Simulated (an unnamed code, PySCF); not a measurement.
# What PBE and MP2 cost for C2H4O2

C2H4O2 has 8 atoms, and is taken here with a charge of +1 and with spin multiplicity 2. A run at the MP2/def2-QZVPP level (344 basis functions) needed 38 s in the unnamed code, on 4 threads of an Intel Xeon Platinum 8259CL (Cascade Lake).

Neighbour distances: C–O 1.25 to 1.48 Å, C–H 1.08 to 1.10 Å. Single points, run with the unnamed code. Settings: unrestricted. Each one ran with 4 threads of an Intel Xeon Platinum 8259CL (Cascade Lake).

| Method | Basis | Energy (hartree) | Correlation energy (hartree) | Wall time | Notes |
| --- | --- | --- | --- | --- | --- |
| LDA | def2-TZVPP | −226.95510 | – | 4.1 s |  |
| PBE-D4 | def2-TZVPP | −228.51545 | – | 5.0 s |  |
| r²SCAN-D4 | def2-TZVPP | −228.65413 | – | 6.3 s |  |
| B3LYP-D4 | def2-TZVPP | −228.77838 | – | 5.5 s |  |
| PBE0-D4 | def2-SVP (76 functions) | −228.25240 | – | 1.7 s |  |
| ωB97M-V | def2-TZVPP | −228.68723 | – | 19 s |  |
| B2PLYP | def2-TZVPP | −228.60124 | – | 7.5 s | 4 frozen orbitals |
| MP2 | def2-QZVPP (344 functions) | −228.34212 | −0.77823 | 38 s | 4 frozen orbitals |
| CCSD(T) | def2-TZVPP | −228.33996 | −0.78650 | 2.1 min | 4 frozen orbitals |

No ratio to PBE-D4/def2-TZVPP is drawn for the higher levels, because of different settings or searches for a lower state.

Neighbour distances at the start: C–O 1.24 to 1.46 Å, C–H 1.11 to 1.12 Å. Geometry optimisations, computed with the unnamed code. Settings: unrestricted.

| Method | Basis | Energy (hartree) | Wall time | Hardware |
| --- | --- | --- | --- | --- |
| PBE-D4 | def2-SVP (76 functions) | −228.25171 | 16 s | 2 threads, virtual AMD Turin (Zen 5) |
| r²SCAN-D4 | def2-TZVPP | −228.65435 | 1.8 min | 4 threads, Intel Xeon at 2.5 GHz (Skylake/Cascade Lake) |
| B3LYP-D4 | def2-TZVPP | −228.77860 | 91 s | 4 threads, Intel Xeon at 2.5 GHz (Skylake/Cascade Lake) |

No ratio to PBE-D4/def2-SVP is drawn for r²SCAN-D4/def2-TZVPP or B3LYP-D4/def2-TZVPP, since the runs differ in hardware and settings.

Another geometry was used too. Neighbour distances: C–O 1.20 to 1.42 Å, C–H 1.10 to 1.11 Å. Single points, computed with PySCF 2.14.0 (with in-house routines). Settings: ma-def2-TZVP (164 functions); unrestricted; density fitting. Each run used 1 thread of an Arm Neoverse V2.

| Method | Energy (hartree) |
| --- | --- |
| BLYP-D3(BJ) | −228.72223 |
| HF | −227.53352 |
| PBE0-D3(BJ) | −228.50703 |

With matching settings and hardware, PBE0-D3(BJ) took about as long as BLYP-D3(BJ).

The MP2/def2-QZVPP run was launched with `dft run input.yaml --threads 4 --pin off --max-ram 10240MiB --backend cpu --events-out ev --progress --plain --runs-dir out`.

Times are wall-clock times, each measured once on a shared host, where other jobs can slow it. The times of the unnamed code are those of a development build of December 2026. Unless noted, its times include a search for a lower state from other starts. The results hold for the settings shown, and need not be converged.
